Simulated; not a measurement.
# What BLYP and CCSD(T) cost for C3H10OTi

C3H10OTi (SMILES [CH3][Ti]([CH3])([CH3])[OH]) has 15 atoms, and is taken here as neutral and with spin multiplicity 1. A run at the CCSD(T)/def2-SVP level (137 basis functions) took 34 s, on 4 threads of an Arm Neoverse V1. Every run below took under a minute.

Neighbour distances: Ti–O 1.77 Å, Ti–C 2.07 Å, O–H 0.95 Å, C–H 1.09 to 1.10 Å. Single points, run with an electronic-structure code. Each run used 4 threads of an Arm Neoverse V1.

| Method | Basis | Energy (hartree) | Correlation energy (hartree) | HOMO–LUMO gap (eV) | Dipole (D) | Wall time | Notes |
| --- | --- | --- | --- | --- | --- | --- | --- |
| BLYP-D4 | def2-TZVPP (328 functions) | −1045.12289 | – | 3.55 | – | 5.5 s |  |
| revPBE-D4 | def2-TZVPP (328 functions) | −1045.02738 | – | 3.60 | – | 4.9 s |  |
| B97M-V | def2-TZVPP (328 functions) | −1044.92045 | – | 4.23 | – | 21 s |  |
| r²SCAN-D4 | def2-TZVPP (328 functions) | −1045.01654 | – | 4.08 | 1.18 | 12 s | also forces |
| HSE06-D4 | def2-TZVPP (328 functions) | −1044.69551 | – | 5.40 | – | 8.0 s |  |
| PBE0-D4 | def2-TZVPP (328 functions) | −1044.71582 | – | 6.20 | – | 7.5 s |  |
| r²SCANh-D4 | def2-TZVPP (328 functions) | −1044.99032 | – | 5.06 | – | 13 s |  |
| B2PLYP | def2-TZVPP (328 functions) | −1044.81290 | – | – | – | 15 s | 9 frozen orbitals |
| MP2 | def2-TZVPP (328 functions) | −1044.01795 | −1.22477 | – | – | 9.5 s | 9 frozen orbitals |
| RPA@PBE | def2-TZVPP (328 functions) | −1044.68914 | −1.99343 | – | – | 17 s | 9 frozen orbitals |
| CCSD(T) | def2-SVP (137 functions) | −1043.47672 | −1.03637 | – | – | 34 s | 9 frozen orbitals |

At the same numerical settings on the same kind of machine, B2PLYP/def2-TZVPP took about 2.6 times as long as BLYP-D4/def2-TZVPP, MP2/def2-TZVPP about 1.7 times and RPA@PBE/def2-TZVPP about 3.0 times. No ratio to BLYP-D4/def2-TZVPP is drawn for r²SCAN-D4/def2-TZVPP or CCSD(T)/def2-SVP, since the runs differ in settings.

The CCSD(T)/def2-SVP run was launched with `dft run in.yaml --threads 4 --pin off --events-out ev --progress --plain --max-ram 11315MiB`.

Each time is the wall time of a single run on a shared host, where other jobs can slow it. The times of the program are those of a development build of December 2026. Unless noted, its times include a search for a lower state from other starts. The results hold for the settings shown, and need not be converged.
